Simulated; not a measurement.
# What r²SCAN and CCSD(T) cost for C5H5BN2

C5H5BN2 (SMILES Bn1cccc1C#N) has 13 atoms, and is taken here as neutral and with spin multiplicity 1. A run at the CCSD(T)/def2-SVP level (137 basis functions) took 17 s, on 2 threads of an Intel Xeon 6975P-C (Granite Rapids). Every run below took under a minute.

Neighbour distances include: C–N 1.18 to 1.42 Å, C–C 1.38 to 1.43 Å, B–N 1.43 Å, C–H 1.10 Å. Single points, run with an electronic-structure code. Hardware for each run: 2 threads of an Intel Xeon 6975P-C (Granite Rapids).
- MP2 (def2-TZVPP, 318 functions; 8 frozen orbitals): 11 s; energy −327.21274 hartree, correlation energy −1.26730 hartree
- CCSD(T) (def2-SVP, 137 functions; 8 frozen orbitals): 17 s; energy −326.71460 hartree, correlation energy −1.13087 hartree

No ratio is drawn from the two times, since the runs differ in settings.

Another geometry was used too. Neighbour distances include: C–N 1.15 to 1.39 Å, C–C 1.36 to 1.42 Å, B–N 1.41 Å, C–H 1.07 Å. Single point, computed with an electronic-structure code. Settings: def2-SVP (137 functions); no search from other starts. r²SCAN-D4 took 2.2 s on 2 threads of an Intel Xeon 6975P-C (Granite Rapids). Result: energy −327.44813 hartree, HOMO–LUMO gap 3.59 eV.

The CCSD(T)/def2-SVP run was launched with `dft run input.yaml --threads 2 --pin off --max-ram 5220MiB --events-out events.jsonl --progress --plain --runs-dir runs`.

Each time is the wall time of a single run on a host shared with other jobs, which makes it rough. The times of the program are those of a development build of December 2026. Unless noted, its times include a search for a lower state from other starts. The results hold for the settings shown, and need not be converged.
